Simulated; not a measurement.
# The cost of calculations on Ti2S5

Ti2S5 has 7 atoms, and is taken here with a charge of −1 and with spin multiplicity 2. A run at the RPA@PBE/def2-SVPD level (203 basis functions) took 19 s, on 4 threads of an Arm Neoverse V1, building on an earlier run. Every run below took under a minute.

Neighbour distances: Ti–Ti 2.66 Å, Ti–S 2.13 to 3.02 Å, S–S 2.18 Å. Single points, computed with an electronic-structure code. Settings: unrestricted; no search from other starts; started from an earlier run. Each one ran with 4 threads of an Arm Neoverse V1.

| Method | Basis | Energy (hartree) | Correlation energy (hartree) | Wall time | Notes |
| --- | --- | --- | --- | --- | --- |
| PBE-D4 | def2-SVP (152 functions) | −3688.19125 | – | 8.0 s | also forces |
| r²SCAN-D4 | def2-SVP (152 functions) | −3689.28963 | – | 23 s |  |
| PBE0-D4 | def2-SVP (152 functions) | −3688.34623 | – | 13 s |  |
| MP2 | def2-SVPD (203 functions) | −3685.29956 | −1.33585 | 21 s | 35 frozen orbitals |
| RPA@PBE | def2-SVPD (203 functions) | −3685.88505 | −2.11027 | 19 s | 35 frozen orbitals |

No ratio to PBE-D4/def2-SVP is drawn for the higher levels, since the runs differ in settings.

The RPA@PBE/def2-SVPD run was launched with `dft run in.yaml --threads 4 --pin off --events-out ev --progress --plain --max-ram 4787MiB`.

Times are wall-clock times, each measured once on a host shared with other jobs, which makes it rough. The times of the program are those of a development build of December 2026. The results hold for the settings shown, and need not be converged.
